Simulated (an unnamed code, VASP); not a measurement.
What r²SCAN cost for LiCaH3

The system is a crystal of composition LiCaH3. A relaxation of cell and atoms at the r²SCAN+rVV10 level (10 atoms, 6×6×6 k mesh) took 1.8 h in VASP, with 1 MPI rank on an AMD EPYC (Zen 5).

Starting cell: 10 atoms, space group I4/mcm, edges of 5.826 Å, angles of 120°, 120° and 90°, 13.98 Å³ per atom. Relaxation of cell and atoms, run with VASP 6.6.1. Settings: plane waves to 830 eV with PAW (Ca_sv, H, Li_sv); a 6×6×6 k mesh; no spin polarisation. r²SCAN+rVV10 took 1.8 h with 1 MPI rank on an AMD EPYC (Zen 5). Result: relaxed volume 14.41 Å³/atom, gap 2.38 eV.

The time of r²SCAN+rVV10 includes a first relaxation with PBE, which took 13 min.

Starting cell: 10 atoms, space group I4/mcm, edges of 5.169 Å, angles of 120.2°, 120.2° and 89.7°, 9.74 Å³ per atom. Relaxation of cell and atoms, computed with the unnamed code. Settings: plane waves to 420 eV with PAW; a 6×6×6 k mesh; no spin polarisation; PBEsol. Result: relaxed volume 13.98 Å³/atom, gap 1.69 eV.

Each step of the r²SCAN+rVV10 run was launched with:
    mpirun -np 1 vasp_std > vasp.out

Each time is the wall time of a single run on a host shared with other jobs, which makes it rough. Gaps are read on the k mesh, which can miss the band edges. Results belong to these settings; their convergence is not shown here.
